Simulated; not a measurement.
# Timings for Cu2F2: PBE, RPA@PBE and more

Cu2F2 has 4 atoms, and is taken here with a charge of +1 and with spin multiplicity 4, which need not be its ground state. A run at the RPA@PBE/def2-TZVP level (152 basis functions) took 5.0 s, on 4 threads of an Arm Neoverse V2, building on an earlier run. Every run below took under a minute.

Neighbour distances: Cu–Cu 2.89 Å, Cu–F 1.90 Å. Single points, computed with an electronic-structure code. Settings: def2-TZVP (152 functions); unrestricted; no search from other starts; started from an earlier run. Each run used 4 threads of an Arm Neoverse V2.

| Method | Energy (hartree) | Correlation energy (hartree) | Wall time | Notes |
| --- | --- | --- | --- | --- |
| PBE-D4 | −3479.78679 | – | 2.7 s |  |
| r²SCAN-D4 | −3480.36438 | – | 7.0 s |  |
| HF | −3476.63630 | – | 4.1 s |  |
| B3LYP-D4 | −3480.56245 | – | 4.4 s |  |
| PBE0-D4 | −3479.78584 | – | 12 s |  |
| ωB97M-V | −3480.21850 | – | 23 s |  |
| RPA@PBE | −3478.16441 | −1.75215 | 5.0 s | 20 frozen orbitals |

No ratio to PBE-D4 is drawn for the higher levels, because of a start from an earlier run.

The RPA@PBE run was launched with `dft run in.yaml --threads 4 --pin off --events-out ev --progress --plain --max-ram 3916MiB`.

Each time is the wall time of a single run on a host shared with other jobs, which makes it rough. The times of the program are those of a development build of December 2026. Results belong to these settings; their convergence is not shown here.
